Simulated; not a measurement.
# C3H5Cl3 at 3 levels of theory: results, times and hardware

C3H5Cl3 (SMILES CC(Cl)C(Cl)Cl) has 11 atoms, and is taken here as neutral and with spin multiplicity 1. A run at the CCSD(T)/def2-SVP level (121 basis functions) finished in 27 s, on 2 threads of an Intel Xeon at 2.5 GHz (Skylake/Cascade Lake). Every run below took under a minute.

Neighbour distances: C–Cl 1.81 to 1.84 Å, C–C 1.53 to 1.54 Å, C–H 1.10 to 1.11 Å. Single points, computed with an electronic-structure code. Hardware for each run: 2 threads of an Intel Xeon at 2.5 GHz (Skylake/Cascade Lake).
- MP2 (def2-TZVPP, 289 functions; 18 frozen orbitals): 22 s; energy −1496.17664 hartree, correlation energy −1.09041 hartree
- CCSD(T) (def2-SVP, 121 functions; 18 frozen orbitals): 27 s; energy −1495.40461 hartree, correlation energy −0.92304 hartree

No cost ratio is given, since the runs differ in settings.

Another geometry was used too. Neighbour distances: C–Cl 1.78 to 1.79 Å, C–C 1.52 Å, C–H 1.09 Å. Single point, run with an electronic-structure code. Settings: def2-SVP (121 functions); no search from other starts. r²SCAN-D4 took 4.2 s on 2 threads of an Intel Xeon at 2.5 GHz (Skylake/Cascade Lake). Result: energy −1497.25350 hartree.

The CCSD(T)/def2-SVP run was launched with `dft run input.yaml --threads 2 --pin off --max-ram 4350MiB --events-out events.jsonl --progress --plain --runs-dir runs`.

Each time is the wall time of a single run on a shared host, where other jobs can slow it. The program was a development build of December 2026, and later builds may differ in speed. Unless noted, its times include a search for a lower state from other starts. The results hold for the settings shown, and need not be converged.
